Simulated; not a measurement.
# Timings for GaH2OF3: PBE, PBE0 and more

GaH2OF3 has 7 atoms, and is taken here with a charge of −1 and with spin multiplicity 2. A run at the PBE0-D4/def2-TZVPD level (232 basis functions) needed 11 s, on 2 threads of an AMD EPYC 7R13 (Zen 3), building on an earlier run. Every run below took under a minute.

Neighbour distances: Ga–F 1.76 to 1.77 Å, Ga–O 2.08 Å, O–H 0.98 Å. Single points, run with an electronic-structure code. Settings: def2-TZVPD (232 functions); unrestricted; no search from other starts; started from an earlier run. Each run used 2 threads of an AMD EPYC 7R13 (Zen 3).
- PBE-D4: 6.5 s; energy −2300.51114 hartree
- r²SCAN-D4: 12 s; energy −2300.98989 hartree
- PBE0-D4: 11 s; energy −2300.53659 hartree

No ratio to PBE-D4 is drawn for r²SCAN-D4 or PBE0-D4, because of a start from an earlier run. The highest filled level lies above zero in at least one run, where the extra charge is then held only by the finite basis.

The PBE0-D4 run was launched with `dft run in.yaml --threads 2 --pin off --events-out ev --progress --plain --max-ram 32768MiB --backend cpu`.

Times are wall-clock times, each measured once on a host shared with other jobs, which makes it rough. The program was a development build of December 2026, and later builds may differ in speed. Results belong to these settings; their convergence is not shown here.
